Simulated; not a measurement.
# BSiH2Cl at 14 levels of theory: results, times and hardware

BSiH2Cl (SMILES B[Si]Cl) has 5 atoms, and is taken here as neutral and with spin multiplicity 1. A run at the full CI/STO-3G level (25 basis functions) took 95 s, on 1 thread of an Arm Neoverse V1. Every run below took under five minutes.

Neighbour distances: Si–Cl 2.07 Å, B–Si 1.89 Å, B–H 1.17 Å. Single points, computed with an electronic-structure code. Settings: STO-3G (25 functions). Each run used 1 thread of an Arm Neoverse V1.

| Method | Energy (hartree) | Correlation energy (hartree) | Wall time | Notes |
| --- | --- | --- | --- | --- |
| BLYP | −766.85410 | – | 3.0 s |  |
| PBE | −766.54503 | – | 3.3 s |  |
| r²SCAN | −766.90524 | – | 8.1 s |  |
| HF | −765.63937 | – | 0.20 s |  |
| B3LYP | −766.96343 | – | 2.4 s |  |
| HSE06 | −766.65556 | – | 2.3 s |  |
| ωB97M-V | −767.02989 | – | 29 s |  |
| B2PLYP | −766.60993 | – | 2.3 s | 11 frozen orbitals |
| MP2 | −765.70011 | −0.06073 | 0.28 s | 11 frozen orbitals |
| CCSD(T) | −765.72991 | −0.09053 | 0.34 s | 11 frozen orbitals |
| CCSDT | −765.73099 | −0.09161 | 0.72 s | 11 frozen orbitals |
| CCSDT(Q) | −765.73119 | −0.09182 | 0.79 s | 11 frozen orbitals |
| CCSDTQ | −765.73123 | −0.09186 | 20 s | 11 frozen orbitals |
| full CI | −765.73123 | – | 95 s | 11 frozen orbitals |

No ratio to PBE is drawn for the higher levels, because of different settings or searches for a lower state. CCSDTQ lies 1.32 millihartree below CCSD(T).

The full CI run was launched with `dft run run.yaml --threads 1 --pin off --max-ram 2610MiB --events-out events.jsonl --progress --plain --runs-dir runs`.

Times are wall-clock times, each measured once on a host shared with other jobs, which makes it rough. The program was a development build of December 2026, and later builds may differ in speed. Unless noted, its times include a search for a lower state from other starts. Results belong to these settings; their convergence is not shown here.
